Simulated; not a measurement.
# Timings for LiHf7HO16: PBE, HSE06 and more

The system is a supercell of composition LiHf7HO16 with a charge of −1 per cell. A run at the HSE06 level (25 atoms, 1×1×1 shifted k mesh) finished in 91 s, on 8 threads of an Arm Neoverse V1, building on an earlier run.

Cell: 25 atoms, edges of 7.471, 6.784 and 7.336 Å, angles of 63.8°, 65.7° and 61.7°, 11.36 Å³ per atom. Single points with forces, run with an electronic-structure code. Settings: a 1×1×1 shifted k mesh; spin-polarised; total moment held. Hardware for each run: 8 threads of an Arm Neoverse V1.

| Method | Basis | Gap (eV) | Largest force (eV/Å) | Net moment (μB) | Wall time | Notes |
| --- | --- | --- | --- | --- | --- | --- |
| PBE | PAW (an earlier set), 550 eV | 0.26 | 0.027 | 1.00 | 8.6 s |  |
| r²SCAN | PAW (an earlier set), 500 eV | 0.34 | 0.446 | 1.00 | 15 s |  |
| HSE06 | PAW (an earlier set), 420 eV | 1.15 | 0.759 | 1.00 | 91 s | started from an earlier run; also populations, field gradients and analysis of states |

No ratio to PBE is drawn for r²SCAN or HSE06, since the runs differ in settings. At one k point in this cell, the results of HSE06 may be off.

The HSE06 run was launched with `dft run input.yaml --threads 8 --pin off --max-ram 18841MiB --backend cpu --events-out ev --progress --plain --runs-dir out`.

Times are wall-clock times, each measured once on a host shared with other jobs, which makes it rough. The program was a development build of December 2026, and later builds may differ in speed. With spin, its times can include a search for a lower state. Gaps lie between the cell's highest filled and lowest empty level on the k mesh. The 1×1×1 mesh is coarse, and a denser one would cost more. The results hold for the settings shown, and need not be converged.
